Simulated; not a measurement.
# What r²SCAN and CCSD(T) cost for C2HBF

C2HBF (SMILES [C-]#CBF) has 5 atoms, and is taken here with a charge of −1 and with spin multiplicity 1. A run at the CCSD(T)/def2-SVPD level (91 basis functions) took 6.9 s, on 1 thread of an Arm Neoverse V1.

Neighbour distances: B–F 1.39 Å, C–C 1.27 Å, B–C 1.48 Å, B–H 1.23 Å. Single points, run with an electronic-structure code. Hardware for each run: 1 thread of an Arm Neoverse V1.

| Method | Basis | Energy (hartree) | Correlation energy (hartree) | HOMO–LUMO gap (eV) | Wall time | Notes |
| --- | --- | --- | --- | --- | --- | --- |
| PBE0 | def2-TZVPD (160 functions) | −201.35335 | – | 5.33 | 4.2 s | also forces |
| MP2 | def2-TZVPPD (168 functions) | −201.15836 | −0.65050 | – | 3.9 s | 4 frozen orbitals |
| CCSD(T) | def2-SVPD (91 functions) | −200.85409 | −0.57998 | – | 6.9 s | 4 frozen orbitals |

No ratio to PBE0/def2-TZVPD is drawn for MP2/def2-TZVPPD or CCSD(T)/def2-SVPD, since the runs differ in settings.

Another geometry was used too. Neighbour distances: B–F 1.39 Å, C–C 1.25 Å, B–C 1.47 Å, B–H 1.21 Å. Single point, computed with an electronic-structure code. Settings: def2-SVPD (91 functions); no search from other starts. r²SCAN-D4 took 1.7 s on 1 thread of an Arm Neoverse V1. Result: energy −201.24872 hartree.

The CCSD(T)/def2-SVPD run was launched with `dft run input.yaml --threads 1 --pin off --max-ram 2610MiB --events-out events.jsonl --progress --plain --runs-dir runs`.

Each time is the wall time of a single run on a host shared with other jobs, which makes it rough. The program was a development build of December 2026, and later builds may differ in speed. Unless noted, its times include a search for a lower state from other starts. Results belong to these settings; their convergence is not shown here.
